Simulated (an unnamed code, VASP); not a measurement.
# The cost of calculations on MgZn

The system is a crystal of composition MgZn.

Cell: 2 atoms, space group Pm-3m, edges of 3.263 Å, angles of 90°, 17.37 Å³ per atom. Single points with fields on a grid, computed with VASP 6.6.1. Settings: no spin polarisation.

| Method | Basis | k mesh | Gap (eV) | Pressure (GPa) | Wall time | Hardware |
| --- | --- | --- | --- | --- | --- | --- |
| PBE | PAW (Mg, Zn), 520 eV | 8×8×8 | none | 2.3 | 12 s | 1 MPI rank, Intel Xeon Platinum 8488C (Sapphire Rapids) |
| PBEsol | PAW (Mg, Zn), 520 eV | 16×16×16 | none | −0.4 | 26 s | 1 MPI rank, Intel Xeon Platinum 8259CL (Cascade Lake) |
| r²SCAN | PAW (Mg, Zn), 660 eV | 6×6×6 | none | 0.0 | 35 s | 1 MPI rank, AMD EPYC 7R13 (Zen 3) |

No ratio to PBE is drawn for r²SCAN, since the runs differ in hardware and settings. The time of r²SCAN includes a first step with PBE, which took 6.5 s.

Another cell: 2 atoms, space group Pm-3m, edges of 3.305 Å, angles of 90°, 18.04 Å³ per atom. Single point with forces, stress, DOS, populations and fields on a grid, run with the unnamed code. Settings: plane waves to 420 eV with PAW; an 8×8×8 k mesh; no spin polarisation; PBE0. Result: no gap, pressure 0.0 GPa.

Starting cell: 2 atoms, space group Pm-3m, edges of 3.257 Å, angles of 90°, 17.28 Å³ per atom. Relaxation of cell and atoms, computed with the unnamed code. Settings: plane waves to 500 eV with PAW; a 14×14×14 k mesh; no spin polarisation; r²SCAN. Result: relaxed volume 17.36 Å³/atom, no gap.

The PBE0 run was launched with `dft run input.yaml --threads 2 --pin off --max-ram 5120MiB --backend cpu --events-out ev --progress --plain --runs-dir out`.

Times are wall-clock times, each measured once on a shared host, where other jobs can slow it. The results hold for the settings shown, and need not be converged.
